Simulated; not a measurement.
How long does CCSD(T) take for B2P3?

B2P3 has 5 atoms, and is taken here with a charge of +1 and with spin multiplicity 1. A run at the CCSD(T)/def2-TZVPP level (188 basis functions) took 23 s, on 4 threads of an Arm Neoverse V1, building on an earlier run. Every run below took under a minute.

Neighbour distances: P–P 2.20 Å, B–P 1.77 to 2.09 Å, B–B 1.70 Å. Single points, computed with an electronic-structure code. Settings: no search from other starts. Each run used 4 threads of an Arm Neoverse V1.

Method     Basis                       Energy (hartree)  Correlation energy (hartree)  HOMO–LUMO gap (eV)  Wall time  Notes
PBE-D4     def2-TZVP (173 functions)   −1072.93072       –                             0.72                1.4 s      started from an earlier run
r²SCAN-D4  def2-TZVP (173 functions)   −1073.34892       –                             0.87                3.5 s      started from an earlier run
PBE0-D4    def2-TZVP (173 functions)   −1073.00452       –                             2.26                2.0 s
CCSD(T)    def2-TZVPP (188 functions)  −1071.94198       −0.67894                      –                   23 s       17 frozen orbitals; started from an earlier run

No ratio to PBE-D4/def2-TZVP is drawn for r²SCAN-D4/def2-TZVP, PBE0-D4/def2-TZVP or CCSD(T)/def2-TZVPP, because of different settings or a start from an earlier run.

The CCSD(T)/def2-TZVPP run was launched with:
    dft run in.yaml --threads 4 --pin off --events-out ev --progress --plain --max-ram 4787MiB

Each time is the wall time of a single run on a shared host, where other jobs can slow it. The program was a development build of December 2026, and later builds may differ in speed. Results belong to these settings; their convergence is not shown here.
